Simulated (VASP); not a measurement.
# What PBE and r²SCAN cost for La2Co2AlC

The system is a crystal of composition La2Co2AlC. A relaxation of cell and atoms at the r²SCAN level (6 atoms, 6×6×6 k mesh) needed 1.8 h in VASP, with 1 MPI rank on an Intel Xeon.

Starting cell: 6 atoms, space group Immm, edges of 5.884 Å, angles of 138.2°, 117.1° and 78.4°, 19.58 Å³ per atom. Relaxations of cell and atoms, run with VASP 6.6.1. Settings: plane waves to 600 eV with PAW (Al, C, Co, La); no spin polarisation.

| Method | k mesh | Relaxed volume (Å³/atom) | Gap (eV) | Wall time | Hardware |
| --- | --- | --- | --- | --- | --- |
| PBE | 10×10×10 | 19.14 | none | 79 min | 1 MPI rank, AMD EPYC (Zen 5) |
| PBEsol | 10×10×10 | 18.38 | none | 2.7 h | 1 MPI rank, AMD EPYC (Zen 5) |
| r²SCAN | 6×6×6 | 19.00 | none | 1.8 h | 1 MPI rank, Intel Xeon |

No ratio to PBE is drawn for r²SCAN, since the runs differ in hardware and settings. The time of r²SCAN includes a first step with PBE, which took 4.3 min.

Each step of the r²SCAN run was launched with `mpirun -np 1 vasp_std > vasp.out`.

Each time is the wall time of a single run on a host shared with other jobs, which makes it rough. Results belong to these settings; their convergence is not shown here.
